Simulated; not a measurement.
# C2H9BSi: results and run times by method

C2H9BSi (SMILES B[SiH2]CC) has 13 atoms, and is taken here as neutral and with spin multiplicity 1. A run at the CCSD(T)/def2-TZVPP level (261 basis functions) took 1.7 min, on 4 threads of an Arm Neoverse V2. Every run below took under five minutes.

Neighbour distances include: Si–C 1.88 Å, B–Si 2.01 Å, C–C 1.53 Å, Si–H 1.49 to 1.50 Å. Single points, computed with an electronic-structure code. Hardware for each run: 4 threads of an Arm Neoverse V2.

| Method | Basis | Energy (hartree) | Correlation energy (hartree) | HOMO–LUMO gap (eV) | Dipole (D) | Wall time | Notes |
| --- | --- | --- | --- | --- | --- | --- | --- |
| BLYP-D4 | def2-TZVPP (261 functions) | −395.91530 | – | 3.53 | – | 1.9 s |  |
| revPBE-D4 | def2-TZVPP (261 functions) | −395.90562 | – | 3.54 | – | 1.8 s |  |
| B97M-V | def2-TZVPP (261 functions) | −395.91526 | – | 4.02 | – | 8.5 s |  |
| r²SCAN-D4 | def2-TZVPP (261 functions) | −395.87568 | – | 4.07 | 0.83 | 4.2 s | also forces |
| HF | cc-pVTZ-DK (250 functions) | −395.24453 | – | – | 0.81 | 16 s | also forces |
| HSE06-D4 | def2-TZVPP (261 functions) | −395.70246 | – | 4.92 | – | 2.7 s |  |
| PBE0-D4 | def2-TZVPP (261 functions) | −395.71744 | – | 5.70 | – | 2.5 s |  |
| r²SCANh-D4 | def2-TZVPP (261 functions) | −395.87240 | – | 4.87 | – | 4.3 s |  |
| PBE-QIDH | def2-TZVPP (261 functions) | −395.61135 | – | – | – | 4.8 s | 8 frozen orbitals |
| MP2 | def2-QZVPP (511 functions) | −395.24201 | −0.62050 | – | – | 23 s | 8 frozen orbitals |
| RPA@PBE | def2-TZVPP (261 functions) | −395.63455 | −1.07162 | – | – | 4.8 s | 8 frozen orbitals |
| CCSD(T) | def2-TZVPP (261 functions) | −395.27627 | −0.66884 | – | – | 1.7 min | 8 frozen orbitals |

With matching settings and hardware, PBE-QIDH/def2-TZVPP took about 2.5 times as long as BLYP-D4/def2-TZVPP, RPA@PBE/def2-TZVPP about 2.5 times and CCSD(T)/def2-TZVPP about 52 times. No ratio to BLYP-D4/def2-TZVPP is drawn for r²SCAN-D4/def2-TZVPP or MP2/def2-QZVPP, since the runs differ in settings.

The CCSD(T)/def2-TZVPP run was launched with `dft run in.yaml --threads 4 --pin off --events-out ev --progress --plain --max-ram 10444MiB`.

Each time is the wall time of a single run on a shared host, where other jobs can slow it. The program was a development build of December 2026, and later builds may differ in speed. Unless noted, its times include a search for a lower state from other starts. Results belong to these settings; their convergence is not shown here.
